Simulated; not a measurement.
# What PBE and CCSD(T) cost for C2H4OSi

C2H4OSi has 8 atoms, and is taken here as neutral and with spin multiplicity 1. A run at the CCSD(T)/def2-TZVPP level (191 basis functions) needed 1.7 min, on 2 threads of an Arm Neoverse N1.

Neighbour distances: Si–C 1.81 Å, C–O 1.16 Å, C–H 1.09 to 1.13 Å. No bond of normal length joins CH4 and COSi, which come within 2.00 Å. Single points, computed with an electronic-structure code. Settings: def2-TZVPP (191 functions). Each one ran with 2 threads of an Arm Neoverse N1.

| Method | Energy (hartree) | Correlation energy (hartree) | HOMO–LUMO gap (eV) | Wall time | Notes |
| --- | --- | --- | --- | --- | --- |
| PBE-D4 | −442.98031 | – | – | 3.4 s |  |
| r²SCAN-D4 | −443.18843 | – | – | 7.0 s |  |
| B3LYP-D4 | −443.33718 | – | – | 5.5 s |  |
| PBE0-D4 | −443.00226 | – | 2.28 | 5.5 s |  |
| ωB97M-V | −443.22189 | – | – | 21 s |  |
| CCSD(T) | −442.55149 | −0.73633 | – | 1.7 min | 8 frozen orbitals |

At the same numerical settings on the same kind of machine, r²SCAN-D4 took about 2.1 times as long as PBE-D4, ωB97M-V about 6.3 times and CCSD(T) about 30 times.

The CCSD(T) run was launched with `dft run in.yaml --threads 2 --pin off --events-out ev --progress --plain --max-ram 4352MiB`.

Each time is the wall time of a single run on a shared host, where other jobs can slow it. The program was a development build of December 2026, and later builds may differ in speed. Unless noted, its times include a search for a lower state from other starts. The results hold for the settings shown, and need not be converged.
